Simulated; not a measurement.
What BLYP and CCSD(T) cost for C3H8SSi

C3H8SSi (SMILES CC[SiH2]C=S) has 13 atoms, and is taken here as neutral and with spin multiplicity 1. A run at the CCSD(T)/def2-TZVPP level (289 basis functions) took 4.3 min, on 4 threads of an Arm Neoverse V1. Every run below took under five minutes.

Neighbour distances include: C–S 1.61 Å, Si–C 1.87 to 1.89 Å, C–C 1.53 Å, Si–H 1.49 Å. Single points, computed with an electronic-structure code. Each run used 4 threads of an Arm Neoverse V1.

Method        Basis                       Energy (hartree)  Correlation energy (hartree)  HOMO–LUMO gap (eV)  Dipole (D)  Wall time  Notes
BLYP-D4       def2-TZVPP (289 functions)  −806.81007        –                             1.60                –           3.1 s
revPBE-D4     def2-TZVPP (289 functions)  −806.72303        –                             1.60                –           2.9 s
B97M-V        def2-TZVPP (289 functions)  −806.68821        –                             2.00                –           12 s
r²SCAN-D4     def2-TZVPP (289 functions)  −806.73149        –                             1.85                1.43        7.0 s      also forces
CAM-B3LYP-D4  def2-TZVPP (289 functions)  −806.81214        –                             6.22                –           5.5 s
HSE06-D4      def2-TZVPP (289 functions)  −806.43489        –                             2.92                –           4.8 s
PBE0-D4       def2-TZVPP (289 functions)  −806.45704        –                             3.70                –           4.4 s
B2PLYP        def2-TZVPP (289 functions)  −806.49742        –                             –                   –           9.5 s      13 frozen orbitals
MP2           def2-QZVPP (551 functions)  −805.65810        −0.86472                      –                   –           41 s       13 frozen orbitals
RPA@PBE       def2-TZVPP (289 functions)  −806.10576        −1.39787                      –                   –           8.5 s      13 frozen orbitals
CCSD(T)       def2-TZVPP (289 functions)  −805.67757        −0.90984                      –                   –           4.3 min    13 frozen orbitals

On like hardware and at like settings, B2PLYP/def2-TZVPP took about 3.1 times as long as BLYP-D4/def2-TZVPP, RPA@PBE/def2-TZVPP about 2.7 times and CCSD(T)/def2-TZVPP about 83 times. No ratio to BLYP-D4/def2-TZVPP is drawn for r²SCAN-D4/def2-TZVPP or MP2/def2-QZVPP, since the runs differ in settings.

The CCSD(T)/def2-TZVPP run was launched with:
    dft run in.yaml --threads 4 --pin off --events-out ev --progress --plain --max-ram 10444MiB

Each time is the wall time of a single run on a shared host, where other jobs can slow it. The program was a development build of December 2026, and later builds may differ in speed. Unless noted, its times include a search for a lower state from other starts. Results belong to these settings; their convergence is not shown here.
